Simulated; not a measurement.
# Ca3Te2 at 3 levels of theory: results, times and hardware

Ca3Te2 has 5 atoms, and is taken here with a charge of −1 and with spin multiplicity 2. A run at the PBE0-D4/def2-TZVPD level (226 basis functions) took 30 s, on 2 threads of an AMD EPYC 7R13 (Zen 3).

Neighbour distances: Ca–Te 2.99 Å, Ca–Ca 3.61 to 3.62 Å. Single points, computed with an electronic-structure code. Settings: def2-TZVPD (226 functions); unrestricted; no search from other starts; core potential. Hardware for each run: 2 threads of an AMD EPYC 7R13 (Zen 3).
- PBE-D4 (started from an earlier run): 12 s; energy −2568.40633 hartree
- r²SCAN-D4 (started from an earlier run): 31 s; energy −2569.18250 hartree
- PBE0-D4: 30 s; energy −2568.58009 hartree

No ratio to PBE-D4 is drawn for r²SCAN-D4 or PBE0-D4, because of different settings or a start from an earlier run. The highest filled level lies above zero in at least one run, where the extra charge is then held only by the finite basis. ⟨S²⟩ of the unrestricted determinant reaches 1.43, against 0.75 for a pure spin state.

The PBE0-D4 run was launched with `dft run in.yaml --threads 2 --pin off --events-out ev --progress --plain --max-ram 32768MiB --backend cpu`.

Each time is the wall time of a single run on a host shared with other jobs, which makes it rough. The program was a development build of December 2026, and later builds may differ in speed. Results belong to these settings; their convergence is not shown here.
